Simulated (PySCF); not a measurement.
The cost of calculations on C2H4CsO3S

C2H4CsO3S has 11 atoms, and is taken here with a charge of +1 and with spin multiplicity 1. A run at the B3LYP-D3(BJ)/def2-TZVP level (245 basis functions) finished in 13 s in PySCF, on 1 thread of an AMD EPYC 7B13 (Zen 3). Every run below took under a minute.

Neighbour distances include: Cs–S 4.27 Å, Cs–O 2.82 Å, S–O 1.48 to 1.65 Å, C–O 1.43 Å. Single points, computed with PySCF 2.14.0 (with in-house routines). Settings: def2-TZVP (245 functions); density fitting; core potential. Each one ran with 1 thread of an AMD EPYC 7B13 (Zen 3).

Method        Energy (hartree)  HOMO–LUMO gap (eV)  Wall time  Notes
B3LYP-D3(BJ)  −722.65831        7.11                13 s
LC-ωPBE       −722.35000        11.66               28 s
PBE0-D3(BJ)   −722.16280        7.62                23 s       also fields on a grid

No ratio to B3LYP-D3(BJ) is drawn for PBE0-D3(BJ), since the runs differ in settings.

Each time is the wall time of a single run on a shared host, where other jobs can slow it. Results belong to these settings; their convergence is not shown here.
